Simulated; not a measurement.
# C2H6SSe at 3 levels of theory: results, times and hardware

C2H6SSe has 10 atoms, and is taken here with a charge of +1 and with spin multiplicity 2. A run at the LC-ωPBE/def2-TZVPD level (231 basis functions) took 7.0 s, on 4 threads of an Intel Xeon Platinum 8375C (Ice Lake).

Neighbour distances: C–Se 1.94 to 1.95 Å, C–S 1.80 Å, S–H 1.34 Å, C–H 1.09 Å. Single points with forces, run with an electronic-structure code. Settings: unrestricted. Each run used 4 threads of an Intel Xeon Platinum 8375C (Ice Lake).

| Method | Basis | Energy (hartree) | Wall time | Notes |
| --- | --- | --- | --- | --- |
| PBE-D3(BJ) | ANO-RCC-VTZP (221 functions) | −2908.18619 | 11 s |  |
| RPBE | aug-cc-pVDZ (163 functions) | −2879.08478 | 1.5 s | no search from other starts; density fitting |
| LC-ωPBE | def2-TZVPD (231 functions) | −2878.80270 | 7.0 s |  |

No ratio to PBE-D3(BJ)/ANO-RCC-VTZP is drawn for LC-ωPBE/def2-TZVPD, since the runs differ in settings.

The LC-ωPBE/def2-TZVPD run was launched with `dft run in.yaml --threads 4 --pin off --events-out ev --progress --plain --max-ram 10444MiB`.

Each time is the wall time of a single run on a shared host, where other jobs can slow it. The program was a development build of December 2026, and later builds may differ in speed. Unless noted, its times include a search for a lower state from other starts. The results hold for the settings shown, and need not be converged.
